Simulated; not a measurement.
# CH2InO: results and run times by method

CH2InO has 5 atoms, and is taken here as neutral and with spin multiplicity 2. A run at the CCSD(T)/def2-TZVPP level (140 basis functions) finished in 2.2 min, on 2 threads of an Arm Neoverse V1.

Neighbour distances: In–C 2.28 Å, C–O 1.20 Å, In–H 1.77 Å, C–H 1.12 Å. Single points, computed with an electronic-structure code. Settings: def2-TZVPP (140 functions); unrestricted; core potential. Hardware for each run: 2 threads of an Arm Neoverse V1.
- PBE-D4: 5.5 s; energy −304.52264 hartree
- r²SCAN-D4: 6.5 s; energy −304.65313 hartree
- B3LYP-D4: 5.5 s; energy −304.71872 hartree
- PBE0-D4: 7.5 s; energy −304.51264 hartree
- ωB97M-V: 15 s; energy −304.54426 hartree
- CCSD(T) (6 frozen orbitals): 2.2 min; energy −303.77168 hartree, correlation energy −0.68674 hartree

No ratio to PBE-D4 is drawn for the higher levels, because of different settings or searches for a lower state.

The CCSD(T) run was launched with `dft run in.yaml --threads 2 --pin off --events-out ev --progress --plain --max-ram 4352MiB`.

Each time is the wall time of a single run on a host shared with other jobs, which makes it rough. The times of the program are those of a development build of December 2026. Unless noted, its times include a search for a lower state from other starts. The results hold for the settings shown, and need not be converged.
